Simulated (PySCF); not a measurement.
What BLYP and PBE0 cost for C6H6

C6H6 (SMILES C#CC1C=CC1) has 12 atoms, and is taken here as neutral and with spin multiplicity 1. An NMR calculation at the PBE0/pcSseg-1 level (132 basis functions) finished in 20 s in PySCF, on 1 thread of an Intel Xeon Platinum 8175M (Skylake). Every run below took under a minute.

Neighbour distances: C–C 1.20 to 1.56 Å, C–H 1.05 to 1.09 Å. NMR calculations, computed with PySCF 2.14.0 (with in-house routines). Settings: pcSseg-1 (132 functions); density fitting. Hardware for each run: 1 thread of an Intel Xeon Platinum 8175M (Skylake).

Method  Mean C shielding (ppm)  Mean H shielding (ppm)  HOMO–LUMO gap (eV)  Wall time  Notes
BLYP    89.4                    27.74                   5.47                12 s       continuum solvent, acetonitrile
PBE0    97.7                    27.79                   7.62                20 s       also field gradients and fields on a grid

No ratio is drawn from the two times, since the runs differ in settings.

Each time is the wall time of a single run on a shared host, where other jobs can slow it. Results belong to these settings; their convergence is not shown here.
